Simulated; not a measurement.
# What PBE and CCSD(T) cost for Al6As

Al6As has 7 atoms, and is taken here as neutral and with spin multiplicity 2. A run at the CCSD(T)/def2-SVP level (140 basis functions) took 44 s, on 4 threads of an Arm Neoverse V2, building on an earlier run. Every run below took under five minutes.

Neighbour distances: Al–As 2.49 to 2.71 Å, Al–Al 2.58 to 2.90 Å. Single points, run with an electronic-structure code. Settings: unrestricted; no search from other starts; started from an earlier run. Each one ran with 4 threads of an Arm Neoverse V2.
- PBE-D4 (def2-TZVP, 270 functions; also forces): 12 s; energy −3689.46136 hartree, dipole 0.80 D
- r²SCAN-D4 (def2-TZVP, 270 functions): 83 s; energy −3690.39873 hartree
- PBE0-D4 (def2-TZVP, 270 functions): 1.7 min; energy −3689.63275 hartree
- B2PLYP (def2-TZVP, 270 functions; 39 frozen orbitals): 47 s; energy −3689.47455 hartree
- CCSD(T) (def2-SVP, 140 functions; 39 frozen orbitals): 44 s; energy −3685.60758 hartree, correlation energy −0.67329 hartree

No ratio to PBE-D4/def2-TZVP is drawn for the higher levels, since the runs differ in settings. ⟨S²⟩ of the unrestricted determinant reaches 2.11, against 0.75 for a pure spin state. The T1 diagnostic reaches 0.074, so coupled cluster is less dependable here than usual.

The CCSD(T)/def2-SVP run was launched with `dft run in.yaml --threads 4 --pin off --events-out ev --progress --plain --max-ram 4787MiB`.

Times are wall-clock times, each measured once on a shared host, where other jobs can slow it. The program was a development build of December 2026, and later builds may differ in speed. The results hold for the settings shown, and need not be converged.
